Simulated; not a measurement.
# How long does CCSD(T) take for C5H12O3Si?

C5H12O3Si has 21 atoms, and is taken here as neutral and with spin multiplicity 1. A run at the CCSD(T)/def2-SVP level (190 basis functions) finished in 16 s, on one NVIDIA H100 GPU and 2 threads of an AMD EPYC 7R13 (Zen 3), building on an earlier run.

Neighbour distances include: Si–O 1.67 to 1.68 Å, Si–C 1.86 Å, C–O 1.41 to 1.42 Å, C–C 1.35 Å. Single points, run with an electronic-structure code. Settings: no search from other starts. Hardware for each run: one NVIDIA H100 GPU and 2 threads of an AMD EPYC 7R13 (Zen 3).

| Method | Basis | Energy (hartree) | Correlation energy (hartree) | HOMO–LUMO gap (eV) | Dipole (D) | Wall time | Notes |
| --- | --- | --- | --- | --- | --- | --- | --- |
| BLYP-D4 | def2-TZVP (357 functions) | −713.09084 | – | 4.85 | – | 16 s | started from an earlier run |
| PBE-D4 | def2-TZVP (357 functions) | −712.54640 | – | 4.80 | – | 12 s | started from an earlier run |
| r²SCAN-D4 | def2-TZVP (357 functions) | −712.94145 | – | 5.31 | 1.00 | 14 s | started from an earlier run; also forces |
| HF | def2-TZVP (357 functions) | −710.13536 | – | 13.58 | – | 14 s | started from an earlier run |
| B3LYP-D4 | 6-31G (109 functions) | −712.84461 | – | 6.90 | – | 8.5 s |  |
| PBE0-D4 | def2-TZVP (357 functions) | −712.59993 | – | 7.22 | – | 17 s | started from an earlier run |
| PBE-QIDH | def2-TZVP (357 functions) | −712.43246 | – | – | – | 17 s | 13 frozen orbitals; started from an earlier run |
| MP2 | def2-TZVP (357 functions) | −711.76995 | −1.63458 | – | – | 18 s | 13 frozen orbitals; started from an earlier run |
| RPA@PBE | def2-TZVP (357 functions) | −712.66506 | −2.63365 | – | – | 21 s | 13 frozen orbitals; started from an earlier run |
| CCSD(T) | def2-SVP (190 functions) | −710.98779 | −1.45750 | – | – | 16 s | 13 frozen orbitals; started from an earlier run |

No ratio to PBE-D4/def2-TZVP is drawn for the higher levels, because of different settings or a start from an earlier run. A busy host probably lengthened these runs.

The CCSD(T)/def2-SVP run was launched with `dft run in.yaml --threads 2 --pin off --events-out ev --progress --plain --max-ram 32768MiB --backend cuda --devices 0, --max-vram 18GiB`.

Times are wall-clock times, each measured once on a shared host, where other jobs can slow it. Other jobs may have used the GPU too. The program was a development build of December 2026, and later builds may differ in speed. The results hold for the settings shown, and need not be converged.
